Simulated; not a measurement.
# What PBE and r²SCAN cost for LaRhGe3

The system is a crystal of composition LaRhGe3. A run at the r²SCAN level (5 atoms, 9×9×9 k mesh) finished in 40 s, on 2 threads of an Intel Xeon 6975P-C (Granite Rapids). Every run below took under a minute.

Cell: 5 atoms, space group I4mm, edges of 5.944 Å, angles of 136.2°, 136.2° and 63.6°, 19.84 Å³ per atom. Single points with forces, stress and bands on a path, run with an electronic-structure code. Settings: a 9×9×9 k mesh; no spin polarisation.

| Method | Basis | Gap (eV) | Pressure (GPa) | Largest force (eV/Å) | Wall time | Hardware |
| --- | --- | --- | --- | --- | --- | --- |
| LDA | PAW, 420 eV | none | −5.1 | 0.149 | 22 s | 2 threads, Intel Xeon Platinum 8488C (Sapphire Rapids) |
| PBE | PAW, 420 eV | none | 2.0 | 0.071 | 23 s | 2 threads, Intel Xeon Platinum 8488C (Sapphire Rapids) |
| r²SCAN | PAW, 500 eV | none | 0.0 | 0.045 | 40 s | 2 threads, Intel Xeon 6975P-C (Granite Rapids) |

No ratio to PBE is drawn for r²SCAN, since the runs differ in hardware and settings.

The r²SCAN run was launched with `dft run input.yaml --threads 2 --pin off --max-ram 5632MiB --backend cpu --events-out ev --progress --plain --runs-dir out`.

Each time is the wall time of a single run on a shared host, where other jobs can slow it. The program was a development build of December 2026, and later builds may differ in speed. Some runs may not have reached the lowest state. The results hold for the settings shown, and need not be converged.
